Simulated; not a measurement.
# What PBEsol and r²SCAN cost for CoGa47O72

The system is a supercell of composition CoGa47O72 with a charge of −1 per cell. A run at the r²SCAN level (120 atoms, 1×1×1 shifted k mesh) finished in 44 s, on one NVIDIA GB200 GPU and 8 threads of an Arm Neoverse V2. Every run below took under a minute.

Cell: 120 atoms, edges of 12.277, 9.142 and 11.621 Å, angles of 90°, 103.7° and 90°, 10.56 Å³ per atom. Single point with forces, populations and analysis of states, computed with an electronic-structure code. Settings: plane waves to 500 eV with PAW; a 1×1×1 shifted k mesh; spin-polarised; symmetry off. r²SCAN took 44 s on one NVIDIA GB200 GPU and 8 threads of an Arm Neoverse V2. Result: gap 0.96 eV, net moment 3.00 μB.

Starting cell: 120 atoms, edges of 12.277, 9.142 and 11.621 Å, angles of 90°, 103.7° and 90°, 10.56 Å³ per atom. Its atoms' positions may differ from those above. Relaxation of the atoms, run with an electronic-structure code. Further output: populations. Settings: plane waves to 420 eV with PAW; a 1×1×1 shifted k mesh; spin-polarised; symmetry off. PBEsol took 12 s on one NVIDIA GB200 GPU and 8 threads of an Arm Neoverse V2. Result: gap 0.48 eV, net moment 3.00 μB.

The r²SCAN run was launched with `dft run in.yaml --threads 8 --pin off --max-ram 118750MiB --runs-dir r --events-out ev --progress --plain --backend cuda --devices 0, --max-vram 170GiB`.

Each time is the wall time of a single run on a shared host, where other jobs can slow it. Other jobs may have used the GPU too. The times of the program are those of a development build of December 2026. With spin, its times can include a search for a lower state. Gaps lie between the cell's highest filled and lowest empty level on the k mesh. Results belong to these settings; their convergence is not shown here.
